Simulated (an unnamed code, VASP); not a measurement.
# How long does r²SCAN take for AuSbCl4?

The system is a crystal of composition AuSbCl4. A relaxation of cell and atoms at the r²SCAN+rVV10 level (6 atoms, 4×4×6 k mesh) finished in 86 min in VASP, with 1 MPI rank on an Intel Xeon.

Starting cell: 6 atoms, space group Cmmm, edges of 6.557, 6.557 and 3.875 Å, angles of 90°, 90° and 82.8°, 27.54 Å³ per atom. Relaxation of cell and atoms, computed with VASP 6.6.1. Settings: plane waves to 550 eV with PAW (Au, Cl, Sb); a 4×4×6 k mesh; no spin polarisation. r²SCAN+rVV10 took 86 min with 1 MPI rank on an Intel Xeon. Result: relaxed volume 27.47 Å³/atom, gap 1.04 eV.

The time of r²SCAN+rVV10 includes a first relaxation with PBE, which took 24 min.

Starting cell: 6 atoms, space group P1, edges of 6.608, 6.579 and 3.912 Å, angles of 90°, 89.1° and 81.2°, 28.01 Å³ per atom. Relaxation of cell and atoms, run with the unnamed code. Settings: plane waves to 420 eV with PAW; a 4×4×4 k mesh; no spin polarisation; PBEsol. Result: relaxed volume 32.34 Å³/atom, gap 2.76 eV.

Each step of the r²SCAN+rVV10 run was launched with `mpirun -np 1 vasp_std > vasp.out`.

Times are wall-clock times, each measured once on a host shared with other jobs, which makes it rough. The unnamed code was a development build of December 2026. Gaps are read on the k mesh, which can miss the band edges. Results belong to these settings; their convergence is not shown here.
